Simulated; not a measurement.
# The cost of calculations on Si18PN23

The system is a supercell of composition Si18PN23 with a charge of +1 per cell. A relaxation of the atoms at the HSE06 level (42 atoms, 1×1×1 shifted k mesh) needed 13 s, on one NVIDIA GB200 GPU and 8 threads of an Arm Neoverse V2. Every run below took under a minute.

Starting cell: 42 atoms, edges of 7.625, 7.625 and 8.731 Å, angles of 90°, 90° and 120°, 10.47 Å³ per atom. Relaxation of the atoms, run with an electronic-structure code. Further output: populations and analysis of states. Settings: plane waves to 420 eV with PAW; a 1×1×1 shifted k mesh; spin-polarised; symmetry off. HSE06 took 13 s on one NVIDIA GB200 GPU and 8 threads of an Arm Neoverse V2. Result: gap 2.13 eV, net moment 1.00 μB.

Starting cell: 42 atoms, edges of 7.625, 7.625 and 8.731 Å, angles of 90°, 90° and 120°, 10.47 Å³ per atom. Its atoms' positions may differ from those above. Relaxation of the atoms, computed with an electronic-structure code. Further output: populations. Settings: plane waves to 420 eV with PAW; a 1×1×1 shifted k mesh; spin-polarised; symmetry off. PBEsol took 5.7 s on one NVIDIA GB200 GPU and 8 threads of an Arm Neoverse V2. Result: gap 0.74 eV, net moment 1.00 μB.

The HSE06 run was launched with `dft run in.yaml --threads 8 --pin off --max-ram 118750MiB --runs-dir r --events-out ev --progress --plain --backend cuda --devices 0, --max-vram 170GiB`.

Each time is the wall time of a single run on a host shared with other jobs, which makes it rough. Other jobs may have used the GPU too. The times of the program are those of a development build of December 2026. With spin, its times can include a search for a lower state. Gaps lie between the cell's highest filled and lowest empty level on the k mesh. The 1×1×1 mesh is coarse, and a denser one would cost more. Results belong to these settings; their convergence is not shown here.
